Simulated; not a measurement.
# C10H15F3Hf: results and run times by method

C10H15F3Hf has 29 atoms, and is taken here as neutral and with spin multiplicity 3, which need not be its ground state. A run at the PBE0-D4/def2-SVP level (289 basis functions) took 4.2 min, on 4 threads of an Arm Neoverse V1. Every run below took under five minutes.

Neighbour distances: Hf–F 1.93 to 1.94 Å, Hf–C 2.49 to 2.50 Å, C–C 1.43 to 1.50 Å, C–H 1.10 Å. Single points, run with an electronic-structure code. Settings: def2-SVP (289 functions); unrestricted; no search from other starts; core potential. Each run used 4 threads of an Arm Neoverse V1.

| Method | Energy (hartree) | Wall time | Notes |
| --- | --- | --- | --- |
| PBE-D4 | −736.53250 | 53 s | started from an earlier run |
| r²SCAN-D4 | −736.96346 | 1.8 min | started from an earlier run |
| PBE0-D4 | −736.54913 | 4.2 min |  |

No ratio to PBE-D4 is drawn for r²SCAN-D4 or PBE0-D4, because of different settings or a start from an earlier run.

The PBE0-D4 run was launched with `dft run in.yaml --threads 4 --pin off --events-out ev --progress --plain --max-ram 6963MiB`.

Each time is the wall time of a single run on a host shared with other jobs, which makes it rough. The times of the program are those of a development build of December 2026. Results belong to these settings; their convergence is not shown here.
